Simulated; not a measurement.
# C7H5Cl3Ti: results and run times by method

C7H5Cl3Ti has 16 atoms, and is taken here with a charge of +1 and with spin multiplicity 2. A run at the PBE0-D4/def2-TZVP level (403 basis functions) needed 58 s, on 4 threads of an Arm Neoverse V2. Every run below took under five minutes.

Neighbour distances: Ti–Cl 2.20 Å, Ti–C 2.34 to 2.35 Å, C–C 1.21 to 1.43 Å, C–H 1.07 to 1.09 Å. Single points, run with an electronic-structure code. Settings: def2-TZVP (403 functions); unrestricted; no search from other starts. Hardware for each run: 4 threads of an Arm Neoverse V2.
- PBE-D4 (started from an earlier run): 22 s; energy −2498.71070 hartree
- PBE0-D4: 58 s; energy −2498.82957 hartree
- r²SCANh-D4 (started from an earlier run): 68 s; energy −2499.50932 hartree

No ratio to PBE-D4 is drawn for PBE0-D4 or r²SCANh-D4, because of different settings or a start from an earlier run.

The PBE0-D4 run was launched with `dft run in.yaml --threads 4 --pin off --events-out ev --progress --plain --max-ram 6963MiB`.

Times are wall-clock times, each measured once on a shared host, where other jobs can slow it. The times of the program are those of a development build of December 2026. Results belong to these settings; their convergence is not shown here.
